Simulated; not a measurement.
# C2HAlF at 6 levels of theory: results, times and hardware

C2HAlF (SMILES [C]#[C][AlH][F]) has 5 atoms, and is taken here as neutral and with spin multiplicity 2. A run at the CCSD(T)/def2-TZVPP level (149 basis functions) needed 97 s, on 2 threads of an Arm Neoverse V1. Every run below took under five minutes.

Neighbour distances: Al–F 1.64 Å, Al–C 1.90 Å, C–C 1.22 Å, Al–H 1.57 Å. Single points, computed with an electronic-structure code. Settings: def2-TZVPP (149 functions); unrestricted. Each run used 2 threads of an Arm Neoverse V1.

| Method | Energy (hartree) | Correlation energy (hartree) | Wall time | Notes |
| --- | --- | --- | --- | --- |
| PBE-D4 | −418.73442 | – | 6.0 s |  |
| r²SCAN-D4 | −418.95609 | – | 11 s |  |
| B3LYP-D4 | −419.09707 | – | 7.5 s |  |
| PBE0-D4 | −418.75791 | – | 6.5 s |  |
| ωB97M-V | −418.99955 | – | 34 s |  |
| CCSD(T) | −418.31657 | −0.61724 | 97 s | 8 frozen orbitals |

No ratio to PBE-D4 is drawn for the higher levels, because of different settings or searches for a lower state. ⟨S²⟩ of the unrestricted determinant reaches 1.17, against 0.75 for a pure spin state. The T1 diagnostic reaches 0.050, so coupled cluster is less dependable here than usual.

The CCSD(T) run was launched with `dft run in.yaml --threads 2 --pin off --events-out ev --progress --plain --max-ram 4352MiB`.

Times are wall-clock times, each measured once on a shared host, where other jobs can slow it. The program was a development build of December 2026, and later builds may differ in speed. Unless noted, its times include a search for a lower state from other starts. Results belong to these settings; their convergence is not shown here.
